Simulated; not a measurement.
# The cost of calculations on CH8AlClSi2

CH8AlClSi2 has 13 atoms, and is taken here as neutral and with spin multiplicity 1. A run at the CCSD(T)/def2-TZVPP level (311 basis functions) finished in 11 min, on 4 threads of an Arm Neoverse V2.

Neighbour distances include: Al–Cl 2.44 Å, Al–Si 2.45 Å, C–Cl 1.86 Å, Si–C 1.86 Å. Single points, run with an electronic-structure code. Each run used 4 threads of an Arm Neoverse V2.

| Method | Basis | Energy (hartree) | Correlation energy (hartree) | HOMO–LUMO gap (eV) | Dipole (D) | Wall time | Notes |
| --- | --- | --- | --- | --- | --- | --- | --- |
| PBE-D4 | def2-TZVPP (311 functions) | −1323.88962 | – | 4.37 | 1.43 | 3.4 s | also forces |
| r²SCAN-D4 | def2-TZVPP (311 functions) | −1324.43707 | – | 4.87 | 1.48 | 6.5 s | also forces |
| B3LYP-D4 | def2-TZVPP (311 functions) | −1324.68011 | – | 5.91 | 1.48 | 7.5 s | also forces |
| PBE0-D4 | def2-TZVPP (311 functions) | −1324.01842 | – | 6.29 | – | 4.9 s |  |
| ωB97X-V | def2-TZVPP (311 functions) | −1324.36453 | – | 10.47 | – | 12 s |  |
| B2PLYP | def2-TZVPP (311 functions) | −1324.03610 | – | – | – | 8.5 s | 21 frozen orbitals |
| MP2 | def2-QZVPP (577 functions) | −1322.64328 | −0.75374 | – | – | 29 s | 21 frozen orbitals |
| CCSD(T) | def2-TZVPP (311 functions) | −1322.66036 | −0.81032 | – | – | 11 min | 21 frozen orbitals |

On like hardware and at like settings, r²SCAN-D4/def2-TZVPP took about 1.9 times as long as PBE-D4/def2-TZVPP, and B3LYP-D4/def2-TZVPP about 2.2 times. No ratio to PBE-D4/def2-TZVPP is drawn for the other higher levels, since the runs differ in settings.

The CCSD(T)/def2-TZVPP run was launched with `dft run in.yaml --threads 4 --pin off --events-out ev --progress --plain --max-ram 10444MiB`.

Times are wall-clock times, each measured once on a host shared with other jobs, which makes it rough. The program was a development build of December 2026, and later builds may differ in speed. Unless noted, its times include a search for a lower state from other starts. The results hold for the settings shown, and need not be converged.
